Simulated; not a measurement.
# The cost of calculations on BeGa95N96

The system is a supercell of composition BeGa95N96 with a charge of −2 per cell. A run at the r²SCAN level (192 atoms, 1×1×1 shifted k mesh) took 44 s, on one NVIDIA GB300 GPU and 8 threads of an Arm Neoverse V2. Every run below took under a minute.

Cell: 192 atoms, edges of 12.731, 16.538 and 10.371 Å, angles of 90°, 11.37 Å³ per atom. Single point with forces, populations and analysis of states, run with an electronic-structure code. Settings: plane waves to 500 eV with PAW; a 1×1×1 shifted k mesh; spin-polarised; symmetry off. r²SCAN took 44 s on one NVIDIA GB300 GPU and 8 threads of an Arm Neoverse V2. Result: no gap, largest force 0.120 eV/Å.

Starting cell: 192 atoms, edges of 12.731, 16.538 and 10.371 Å, angles of 90°, 11.37 Å³ per atom. Its atoms' positions may differ from those above. Relaxation of the atoms, run with an electronic-structure code. Further output: populations. Settings: plane waves to 420 eV with PAW; a 1×1×1 shifted k mesh; spin-polarised; symmetry off. PBEsol took 16 s on one NVIDIA GB200 GPU and 8 threads of an Arm Neoverse V2. Result: no gap.

The r²SCAN run was launched with `dft run in.yaml --threads 8 --pin off --max-ram 118750MiB --runs-dir r --events-out ev --progress --plain --backend cuda --devices 0,`.

Times are wall-clock times, each measured once on a host shared with other jobs, which makes it rough. Other jobs may have used the GPU too. The program was a development build of December 2026, and later builds may differ in speed. With spin, its times can include a search for a lower state. The 1×1×1 mesh is coarse, and a denser one would cost more. Some runs may not have reached the lowest state. The results hold for the settings shown, and need not be converged.
